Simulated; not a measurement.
# C2H6Cl2NSc at 2 levels of theory: results, times and hardware

C2H6Cl2NSc has 12 atoms, and is taken here as neutral and with spin multiplicity 1. A run at the r²SCAN-D4/def2-SVP level (139 basis functions) finished in 4.5 s, on 2 threads of an Arm Neoverse V2.

Neighbour distances include: Sc–Cl 2.26 Å, Sc–N 1.99 Å, C–N 1.46 Å, C–C 1.53 Å. Single points, run with an electronic-structure code. Each run used 2 threads of an Arm Neoverse V2.

| Method | Basis | Energy (hartree) | HOMO–LUMO gap (eV) | Wall time | Notes |
| --- | --- | --- | --- | --- | --- |
| r²SCAN-D4 | def2-SVP (139 functions) | −1815.24142 | 3.14 | 4.5 s | no search from other starts |
| HF | STO-3G (57 functions) | −1793.69122 | – | 0.40 s |  |

No ratio is drawn from the two times, since the runs differ in settings.

The r²SCAN-D4/def2-SVP run was launched with `dft run input.yaml --threads 2 --pin off --max-ram 6090MiB --events-out events.jsonl --progress --plain --runs-dir runs`.

Times are wall-clock times, each measured once on a shared host, where other jobs can slow it. The times of the program are those of a development build of December 2026. Unless noted, its times include a search for a lower state from other starts. Results belong to these settings; their convergence is not shown here.
